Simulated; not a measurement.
# The cost of calculations on GePNHF2

GePNHF2 (SMILES F.F[P][N][Ge]) has 6 atoms, and is taken here as neutral and with spin multiplicity 2. A run at the r²SCAN-D4/def2-SVP level (97 basis functions) needed 1.7 s, on 2 threads of an Intel Xeon 6975P-C (Granite Rapids).

Neighbour distances: Ge–N 1.70 Å, P–F 1.77 Å, P–N 1.58 Å, F–H 0.97 Å. No bond of normal length joins HF and GePNF, which come within 1.58 Å. Single points, run with an electronic-structure code. Settings: unrestricted. Hardware for each run: 2 threads of an Intel Xeon 6975P-C (Granite Rapids).

| Method | Basis | Energy (hartree) | Wall time | Notes |
| --- | --- | --- | --- | --- |
| r²SCAN-D4 | def2-SVP (97 functions) | −2672.70352 | 1.7 s | no search from other starts |
| HF | STO-3G (43 functions) | −2639.01258 | 0.76 s |  |

No cost ratio is given, since the runs differ in settings. ⟨S²⟩ of the unrestricted determinant reaches 1.11, against 0.75 for a pure spin state.

The r²SCAN-D4/def2-SVP run was launched with `dft run input.yaml --threads 2 --pin off --max-ram 4350MiB --events-out events.jsonl --progress --plain --runs-dir runs`.

Each time is the wall time of a single run on a host shared with other jobs, which makes it rough. The program was a development build of December 2026, and later builds may differ in speed. Unless noted, its times include a search for a lower state from other starts. Results belong to these settings; their convergence is not shown here.
